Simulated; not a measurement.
# Timings for Cu2Te: PBE and PBE0

Cu2Te has 3 atoms, and is taken here with a charge of +1 and with spin multiplicity 2. A run at the PBE0-D4/def2-TZVP level (140 basis functions) needed 7.0 s, on 2 threads of an Arm Neoverse V2, building on an earlier run.

Neighbour distances: Cu–Te 2.46 Å. Single points, run with an electronic-structure code. Settings: def2-TZVP (140 functions); unrestricted; no search from other starts; core potential; started from an earlier run. Hardware for each run: 2 threads of an Arm Neoverse V2.

| Method | Energy (hartree) | Wall time |
| --- | --- | --- |
| PBE-D4 | −3548.38857 | 4.4 s |
| PBE0-D4 | −3548.39977 | 7.0 s |

No cost ratio is given, because of a start from an earlier run.

The PBE0-D4 run was launched with `dft run in.yaml --threads 2 --pin off --events-out ev --progress --plain --max-ram 4352MiB`.

Each time is the wall time of a single run on a host shared with other jobs, which makes it rough. The times of the program are those of a development build of December 2026. The results hold for the settings shown, and need not be converged.
